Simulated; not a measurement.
# What PBE and r²SCAN cost for BeCdF4

The system is a crystal of composition BeCdF4. A run at the r²SCAN level (12 atoms, 6×6×4 k mesh) took 6.6 min, on 1 thread of an AMD EPYC 7B13 (Zen 3). Every run below took under ten minutes.

Cell: 12 atoms, space group C2, edges of 5.969, 5.969 and 6.523 Å, angles of 109.2°, 109.2° and 49.4°, 13.70 Å³ per atom. Single points with forces, stress, bands on a path, DOS and populations, computed with an electronic-structure code. Settings: a 6×6×4 k mesh; no spin polarisation. Hardware for each run: 1 thread of an AMD EPYC 7B13 (Zen 3).

| Method | Basis | Gap (eV) | Pressure (GPa) | Largest force (eV/Å) | Wall time | Notes |
| --- | --- | --- | --- | --- | --- | --- |
| PBE | PAW, 420 eV | 3.77 | 0.0 | 0.002 | 4.1 min |  |
| r²SCAN | PAW, 500 eV | 4.44 | −3.9 | 0.266 | 6.6 min | also fields on a grid |

No cost ratio is given, since the runs differ in settings.

The r²SCAN run was launched with `dft run input.yaml --threads 1 --pin off --max-ram 2560MiB --backend cpu --events-out ev --progress --plain --runs-dir out`.

Each time is the wall time of a single run on a shared host, where other jobs can slow it. The times of the program are those of a development build of December 2026. Gaps are read on the k mesh, which can miss the band edges. Results belong to these settings; their convergence is not shown here.
